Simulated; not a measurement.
# Timings for CH3BF2Ga: HF and r²SCAN

CH3BF2Ga (SMILES F[B+][CH2][GaH][F]) has 8 atoms, and is taken here with a charge of +1 and with spin multiplicity 1. A run at the r²SCAN-D4/def2-SVP level (103 basis functions) needed 2.0 s, on 2 threads of an Arm Neoverse V2. Every run below took under ten seconds.

Neighbour distances include: Ga–F 1.72 Å, Ga–C 2.24 Å, B–F 1.24 Å, B–C 1.44 Å. Single points, run with an electronic-structure code. Hardware for each run: 2 threads of an Arm Neoverse V2.

| Method | Basis | Energy (hartree) | HOMO–LUMO gap (eV) | Wall time | Notes |
| --- | --- | --- | --- | --- | --- |
| r²SCAN-D4 | def2-SVP (103 functions) | −2188.49555 | 5.55 | 2.0 s | no search from other starts |
| HF | STO-3G (41 functions) | −2160.32060 | – | 0.22 s |  |

No cost ratio is given, since the runs differ in settings.

The r²SCAN-D4/def2-SVP run was launched with `dft run input.yaml --threads 2 --pin off --max-ram 4350MiB --events-out events.jsonl --progress --plain --runs-dir runs`.

Times are wall-clock times, each measured once on a host shared with other jobs, which makes it rough. The program was a development build of December 2026, and later builds may differ in speed. Unless noted, its times include a search for a lower state from other starts. The results hold for the settings shown, and need not be converged.
